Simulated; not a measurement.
# What PBE and PBE0 cost for MoS3O

MoS3O has 5 atoms, and is taken here with a charge of −2 and with spin multiplicity 3, which need not be its ground state. A run at the PBE0-D4/def2-TZVPD level (218 basis functions) took 33 s, on 4 threads of an Arm Neoverse V1. Every run below took under a minute.

Neighbour distances: Mo–S 2.25 Å, Mo–O 1.73 Å. Single points, computed with an electronic-structure code. Settings: def2-TZVPD (218 functions); unrestricted; no search from other starts; core potential. Each one ran with 4 threads of an Arm Neoverse V1.

| Method | Energy (hartree) | Wall time | Notes |
| --- | --- | --- | --- |
| PBE-D4 | −1337.71588 | 24 s | started from an earlier run |
| r²SCAN-D4 | −1338.17322 | 38 s | started from an earlier run |
| PBE0-D4 | −1337.72599 | 33 s |  |

No ratio to PBE-D4 is drawn for r²SCAN-D4 or PBE0-D4, because of different settings or a start from an earlier run. The highest filled level lies above zero in at least one run, where the extra charge is then held only by the finite basis.

The PBE0-D4 run was launched with `dft run in.yaml --threads 4 --pin off --events-out ev --progress --plain --max-ram 3916MiB`.

Times are wall-clock times, each measured once on a host shared with other jobs, which makes it rough. The times of the program are those of a development build of December 2026. Results belong to these settings; their convergence is not shown here.
